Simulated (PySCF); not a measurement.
# C5H7BrO at 2 levels of theory: results, times and hardware

C5H7BrO (SMILES BrC1COC2CC12) has 14 atoms, and is taken here as neutral and with spin multiplicity 1. An NMR calculation at the PBE0/pcSseg-1 level (178 basis functions) took 19 s in PySCF, on 1 thread of an AMD EPYC 7B13 (Zen 3).

Neighbour distances: C–Br 1.97 Å, C–O 1.40 to 1.42 Å, C–C 1.50 to 1.54 Å, C–H 1.08 to 1.10 Å. NMR calculation, run with PySCF 2.14.0 (with in-house routines). Settings: def2-SVP (151 functions); density fitting. B3LYP took 17 s on 1 thread of an AMD EPYC 7B13 (Zen 3). Result: mean C shielding 143.2 ppm, mean H shielding 29.05 ppm, HOMO–LUMO gap 6.54 eV.

Another geometry was used too. Neighbour distances: C–Br 1.96 Å, C–O 1.40 to 1.41 Å, C–C 1.50 to 1.54 Å, C–H 1.08 to 1.10 Å. NMR calculation, computed with PySCF 2.14.0 (with in-house routines). Settings: pcSseg-1 (178 functions); density fitting. PBE0 took 19 s on 1 thread of an AMD EPYC 7B13 (Zen 3). Result: mean C shielding 137.5 ppm, mean H shielding 28.79 ppm, HOMO–LUMO gap 7.00 eV.

Times are wall-clock times, each measured once on a shared host, where other jobs can slow it. Results belong to these settings; their convergence is not shown here.
